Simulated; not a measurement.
Timings for C2H5AlGa: HF and r²SCAN

C2H5AlGa (SMILES C[CH]1[AlH][Ga]1) has 9 atoms, and is taken here as neutral and with spin multiplicity 2. A run at the r²SCAN-D4/def2-SVP level (103 basis functions) needed 3.6 s, on 2 threads of an Intel Xeon Platinum 8488C (Sapphire Rapids). Every run below took under a minute.

Neighbour distances include: Ga–Al 2.71 Å, Ga–C 2.27 Å, Al–C 2.01 Å, C–C 1.53 Å. Single points, run with an electronic-structure code. Settings: unrestricted. Each one ran with 2 threads of an Intel Xeon Platinum 8488C (Sapphire Rapids).

Method     Basis                     Energy (hartree)  Wall time  Notes
r²SCAN-D4  def2-SVP (103 functions)  −2245.95186       3.6 s      no search from other starts
HF         STO-3G (42 functions)     −2217.62696       10 s

No ratio is drawn from the two times, since the runs differ in settings. ⟨S²⟩ of the unrestricted determinant reaches 1.80, against 0.75 for a pure spin state.

The r²SCAN-D4/def2-SVP run was launched with:
    dft run input.yaml --threads 2 --pin off --max-ram 4350MiB --events-out events.jsonl --progress --plain --runs-dir runs

Times are wall-clock times, each measured once on a shared host, where other jobs can slow it. The program was a development build of December 2026, and later builds may differ in speed. Unless noted, its times include a search for a lower state from other starts. Results belong to these settings; their convergence is not shown here.
